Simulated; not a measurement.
# The cost of calculations on WN2H4O2

WN2H4O2 has 9 atoms, and is taken here with a charge of +1 and with spin multiplicity 2. A run at the PBE0-D4/def2-TZVP level (188 basis functions) finished in 5.5 s, on 4 threads of an Arm Neoverse V1, building on an earlier run.

Neighbour distances: W–O 1.72 Å, W–N 1.96 Å, N–H 1.02 Å. Single points, run with an electronic-structure code. Settings: def2-TZVP (188 functions); unrestricted; no search from other starts; core potential; started from an earlier run. Each run used 4 threads of an Arm Neoverse V1.
- PBE-D4: 9.0 s; energy −329.19226 hartree
- r²SCAN-D4: 8.5 s; energy −329.32317 hartree
- PBE0-D4: 5.5 s; energy −329.09907 hartree

No ratio to PBE-D4 is drawn for r²SCAN-D4 or PBE0-D4, because of a start from an earlier run.

The PBE0-D4 run was launched with `dft run in.yaml --threads 4 --pin off --events-out ev --progress --plain --max-ram 3916MiB`.

Each time is the wall time of a single run on a shared host, where other jobs can slow it. The times of the program are those of a development build of December 2026. Results belong to these settings; their convergence is not shown here.
